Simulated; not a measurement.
# The cost of calculations on GePH4F3

GePH4F3 has 9 atoms, and is taken here as neutral and with spin multiplicity 1. A geometry optimisation at the PBE0-D4/def2-SVP level (112 basis functions) finished in 17 s, on 4 threads of an Intel Xeon Platinum 8223CL (Skylake/Cascade Lake).

Neighbour distances at the start: Ge–P 2.28 Å, Ge–F 1.72 Å, P–H 1.43 Å, H–H 0.72 Å. No bond of normal length joins GePH2F3 and H2, which come within 2.15 Å. Geometry optimisation, computed with an electronic-structure code. Settings: def2-SVP (112 functions). PBE0-D4 took 17 s on 4 threads of an Intel Xeon Platinum 8223CL (Skylake/Cascade Lake). Result: energy −2719.09764 hartree, dipole 3.33 D.

Neighbour distances at the start: Ge–P 2.28 Å, Ge–F 1.74 to 1.75 Å, P–H 1.44 Å, H–H 0.72 Å. No bond of normal length joins GePH2F3 and H2, which come within 2.18 Å. Geometry optimisation, computed with an electronic-structure code. Settings: def2-SVP (112 functions). PBE took 32 s on 2 threads of an Arm Neoverse V2. Result: energy −2719.00942 hartree, dipole 3.22 D.

The PBE0-D4 run was launched with `dft run input.yaml --threads 4 --pin off --max-ram 5120MiB --backend cpu --events-out ev --progress --plain --runs-dir out`.

Times are wall-clock times, each measured once on a shared host, where other jobs can slow it. The program was a development build of December 2026, and later builds may differ in speed. Unless noted, its times include a search for a lower state from other starts. Results belong to these settings; their convergence is not shown here.
